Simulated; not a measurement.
What PBE and CCSD(T) cost for ZnBrCl

ZnBrCl has 3 atoms, and is taken here with a charge of +1 and with spin multiplicity 2. A run at the CCSD(T)/def2-TZVPP level (154 basis functions) finished in 50 s, on 4 threads of an Arm Neoverse V2.

Neighbour distances: Zn–Br 2.22 Å, Zn–Cl 2.09 Å. Single points, computed with an electronic-structure code. Settings: unrestricted. Each run used 4 threads of an Arm Neoverse V2.

Method     Basis                       Energy (hartree)  Correlation energy (hartree)  Wall time  Notes
PBE-D4     def2-TZVPP (154 functions)  −4812.65403       –                             21 s
r²SCAN-D4  def2-TZVPP (154 functions)  −4813.42926       –                             1.9 min
B3LYP-D4   def2-TZVPP (154 functions)  −4813.57850       –                             33 s
PBE0-D4    def2-TZVPP (154 functions)  −4812.78582       –                             31 s
ωB97M-V    def2-TZVPP (154 functions)  −4813.21081       –                             1.9 min
B2PLYP     def2-TZVPP (154 functions)  −4812.68235       –                             34 s       23 frozen orbitals
MP2        def2-QZVPP (259 functions)  −4810.87614       −1.28293                      66 s       23 frozen orbitals
CCSD(T)    def2-TZVPP (154 functions)  −4810.40953       −0.92267                      50 s       23 frozen orbitals

No ratio to PBE-D4/def2-TZVPP is drawn for the higher levels, because of different settings or searches for a lower state.

The CCSD(T)/def2-TZVPP run was launched with:
    dft run in.yaml --threads 4 --pin off --events-out ev --progress --plain --max-ram 10444MiB

Times are wall-clock times, each measured once on a host shared with other jobs, which makes it rough. The program was a development build of December 2026, and later builds may differ in speed. Unless noted, its times include a search for a lower state from other starts. Results belong to these settings; their convergence is not shown here.
